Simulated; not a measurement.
# What r²SCAN and CCSD(T) cost for CH4ClGe

CH4ClGe (SMILES [CH2-][GeH2][Cl]) has 7 atoms, and is taken here with a charge of −1 and with spin multiplicity 1. A run at the CCSD(T)/def2-SVPD level (117 basis functions) needed 13 s, on 2 threads of an Intel Xeon Platinum 8259CL (Cascade Lake). Every run below took under a minute.

Neighbour distances: Ge–Cl 2.47 Å, Ge–C 1.83 Å, Ge–H 1.54 Å, C–H 1.10 Å. Single points, run with an electronic-structure code. Hardware for each run: 2 threads of an Intel Xeon Platinum 8259CL (Cascade Lake).

| Method | Basis | Energy (hartree) | Correlation energy (hartree) | HOMO–LUMO gap (eV) | Wall time | Notes |
| --- | --- | --- | --- | --- | --- | --- |
| PBE0 | def2-TZVPD (173 functions) | −2577.31640 | – | 4.74 | 4.5 s | also forces |
| MP2 | def2-TZVPPD (210 functions) | −2575.75164 | −0.64955 | – | 5.7 s | 15 frozen orbitals |
| CCSD(T) | def2-SVPD (117 functions) | −2575.24803 | −0.60154 | – | 13 s | 15 frozen orbitals |

No ratio to PBE0/def2-TZVPD is drawn for MP2/def2-TZVPPD or CCSD(T)/def2-SVPD, since the runs differ in settings.

Another geometry was used too. Neighbour distances: Ge–Cl 2.21 Å, Ge–C 1.89 Å, Ge–H 1.58 to 1.65 Å, C–H 1.10 Å. Single point, run with an electronic-structure code. Settings: def2-SVPD (117 functions); no search from other starts. r²SCAN-D4 took 1.9 s on 2 threads of an Intel Xeon Platinum 8259CL (Cascade Lake). Result: energy −2577.24849 hartree, HOMO–LUMO gap 3.57 eV.

The highest filled level lies above zero in at least one run, where the extra charge is then held only by the finite basis.

The CCSD(T)/def2-SVPD run was launched with `dft run input.yaml --threads 2 --pin off --max-ram 4350MiB --events-out events.jsonl --progress --plain --runs-dir runs`.

Each time is the wall time of a single run on a shared host, where other jobs can slow it. The program was a development build of December 2026, and later builds may differ in speed. Unless noted, its times include a search for a lower state from other starts. The results hold for the settings shown, and need not be converged.
